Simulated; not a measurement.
# How long does CCSD(T) take for C5H2N4?

C5H2N4 (SMILES N#Cc1cn[nH]c1C#N) has 11 atoms, and is taken here as neutral and with spin multiplicity 1. A run at the CCSD(T)/def2-SVP level (136 basis functions) needed 71 s, on 2 threads of an Intel Xeon at 2.5 GHz (Skylake/Cascade Lake). Every run below took under five minutes.

Neighbour distances include: N–N 1.33 Å, C–N 1.16 to 1.36 Å, C–C 1.40 to 1.42 Å, N–H 1.02 Å. Single points, run with an electronic-structure code. Each run used 2 threads of an Intel Xeon at 2.5 GHz (Skylake/Cascade Lake).

| Method | Basis | Energy (hartree) | Correlation energy (hartree) | Wall time | Notes |
| --- | --- | --- | --- | --- | --- |
| MP2 | def2-TZVPP (307 functions) | −409.92958 | −1.53488 | 26 s | 9 frozen orbitals |
| CCSD(T) | def2-SVP (136 functions) | −409.26682 | −1.33928 | 71 s | 9 frozen orbitals |

No ratio is drawn from the two times, since the runs differ in settings.

Another geometry was used too. Neighbour distances include: N–N 1.32 Å, C–N 1.15 to 1.36 Å, C–C 1.40 to 1.41 Å, N–H 1.01 Å. Single point, run with an electronic-structure code. Settings: def2-SVP (136 functions); no search from other starts. r²SCAN-D4 took 4.2 s on 2 threads of an Intel Xeon at 2.5 GHz (Skylake/Cascade Lake). Result: energy −410.14831 hartree, HOMO–LUMO gap 4.44 eV.

The CCSD(T)/def2-SVP run was launched with `dft run input.yaml --threads 2 --pin off --max-ram 5220MiB --events-out events.jsonl --progress --plain --runs-dir runs`.

Times are wall-clock times, each measured once on a host shared with other jobs, which makes it rough. The times of the program are those of a development build of December 2026. Unless noted, its times include a search for a lower state from other starts. The results hold for the settings shown, and need not be converged.
